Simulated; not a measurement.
# How long does CCSD(T) take for C5H2BrF3?

C5H2BrF3 (SMILES C#CC(Br)=CC(F)(F)F) has 11 atoms, and is taken here as neutral and with spin multiplicity 1. A run at the CCSD(T)/def2-SVP level (154 basis functions) finished in 68 s, on 4 threads of an Arm Neoverse V1. Every run below took under five minutes.

Neighbour distances: C–Br 1.92 Å, C–F 1.34 to 1.35 Å, C–C 1.21 to 1.50 Å, C–H 1.07 to 1.09 Å. Single points, computed with an electronic-structure code. Each one ran with 4 threads of an Arm Neoverse V1.
- MP2 (def2-TZVPP, 324 functions; 17 frozen orbitals): 13 s; energy −3063.13618 hartree, correlation energy −1.78528 hartree
- CCSD(T) (def2-SVP, 154 functions; 17 frozen orbitals): 68 s; energy −3061.93575 hartree, correlation energy −1.48956 hartree

No cost ratio is given, since the runs differ in settings.

Another geometry was used too. Neighbour distances: C–Br 1.91 Å, C–F 1.34 to 1.35 Å, C–C 1.20 to 1.49 Å, C–H 1.05 to 1.08 Å. Single point, computed with an electronic-structure code. Settings: def2-SVP (154 functions); no search from other starts. r²SCAN-D4 took 2.2 s on 4 threads of an Arm Neoverse V1. Result: energy −3064.40511 hartree.

The CCSD(T)/def2-SVP run was launched with `dft run input.yaml --threads 4 --pin off --max-ram 7830MiB --events-out events.jsonl --progress --plain --runs-dir runs`.

Each time is the wall time of a single run on a host shared with other jobs, which makes it rough. The times of the program are those of a development build of December 2026. Unless noted, its times include a search for a lower state from other starts. Results belong to these settings; their convergence is not shown here.
